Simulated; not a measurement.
# GaSiPHF: results and run times by method

GaSiPHF has 5 atoms, and is taken here as neutral and with spin multiplicity 1. A run at the r²SCAN-D4/def2-SVP level (87 basis functions) finished in 1.5 s, on 2 threads of an Intel Xeon Platinum 8259CL (Cascade Lake). Every run below took under ten seconds.

Neighbour distances: Ga–F 1.87 Å, Si–P 2.02 Å, Si–H 1.46 Å. No bond of normal length joins GaF and SiPH, which come within 2.86 Å. Single points, computed with an electronic-structure code. Hardware for each run: 2 threads of an Intel Xeon Platinum 8259CL (Cascade Lake).

| Method | Basis | Energy (hartree) | HOMO–LUMO gap (eV) | Wall time | Notes |
| --- | --- | --- | --- | --- | --- |
| r²SCAN-D4 | def2-SVP (87 functions) | −2655.50338 | 2.95 | 1.5 s | no search from other starts |
| HF | STO-3G (42 functions) | −2621.79842 | – | 3.3 s |  |

No ratio is drawn from the two times, since the runs differ in settings.

The r²SCAN-D4/def2-SVP run was launched with `dft run input.yaml --threads 2 --pin off --max-ram 4350MiB --events-out events.jsonl --progress --plain --runs-dir runs`.

Times are wall-clock times, each measured once on a host shared with other jobs, which makes it rough. The times of the program are those of a development build of December 2026. Unless noted, its times include a search for a lower state from other starts. The results hold for the settings shown, and need not be converged.
